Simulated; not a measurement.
How long does CCSD(T) take for CH4BS?

CH4BS has 7 atoms, and is taken here with a charge of +1 and with spin multiplicity 1. A run at the CCSD(T)/def2-TZVPP level (160 basis functions) took 15 s, on 2 threads of an Arm Neoverse V2. Every run below took under a minute.

Neighbour distances include: C–S 1.72 Å, B–C 1.40 Å, S–H 1.36 Å, C–H 1.09 Å. Single points, run with an electronic-structure code. Settings: def2-TZVPP (160 functions). Each run used 2 threads of an Arm Neoverse V2.

Method     Energy (hartree)  Correlation energy (hartree)  HOMO–LUMO gap (eV)  Wall time  Notes
PBE-D4     −462.94898        –                             –                   1.4 s
r²SCAN-D4  −463.14516        –                             –                   3.0 s
B3LYP-D4   −463.24983        –                             –                   1.9 s
PBE0-D4    −462.99260        –                             5.54                1.8 s
ωB97M-V    −463.15598        –                             –                   6.0 s
CCSD(T)    −462.58221        −0.47842                      –                   15 s       7 frozen orbitals

At the same numerical settings on the same kind of machine, r²SCAN-D4 took about 2.1 times as long as PBE-D4, ωB97M-V about 4.3 times and CCSD(T) about 11 times.

The CCSD(T) run was launched with:
    dft run in.yaml --threads 2 --pin off --events-out ev --progress --plain --max-ram 4352MiB

Times are wall-clock times, each measured once on a host shared with other jobs, which makes it rough. The program was a development build of December 2026, and later builds may differ in speed. Unless noted, its times include a search for a lower state from other starts. The results hold for the settings shown, and need not be converged.
